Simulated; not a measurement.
# Timings for ZrCl2: PBE and r²SCAN

The system is a crystal of composition ZrCl2. A run at the r²SCAN level (6 atoms, 6×12×6 k mesh) needed 13 s, on 4 threads of an Arm Neoverse V2, building on an earlier run. Every run below took under a minute.

Cell: 6 atoms, space group P2_1/m, edges of 6.150, 3.299 and 6.549 Å, angles of 90°, 94.1° and 90°, 22.09 Å³ per atom. Single points, run with an electronic-structure code. Settings: no spin polarisation. Hardware for each run: 4 threads of an Arm Neoverse V2.
- PBE-D3(BJ) (plane waves to 420 eV with PAW; 4×6×4 mesh; also forces and stress): 2.6 s; gap 0.46 eV, pressure 0.0 GPa, largest force 0.035 eV/Å
- r²SCAN (plane waves to 500 eV with PAW; 6×12×6 mesh; started from an earlier run; also analysis of states): 13 s; gap 0.59 eV

No ratio is drawn from the two times, since the runs differ in settings.

The r²SCAN run was launched with `dft run input.yaml --threads 4 --pin off --max-ram 8192MiB --backend cpu --events-out ev --progress --plain --runs-dir out`.

Times are wall-clock times, each measured once on a host shared with other jobs, which makes it rough. The program was a development build of December 2026, and later builds may differ in speed. Gaps are read on the k mesh, which can miss the band edges. The results hold for the settings shown, and need not be converged.
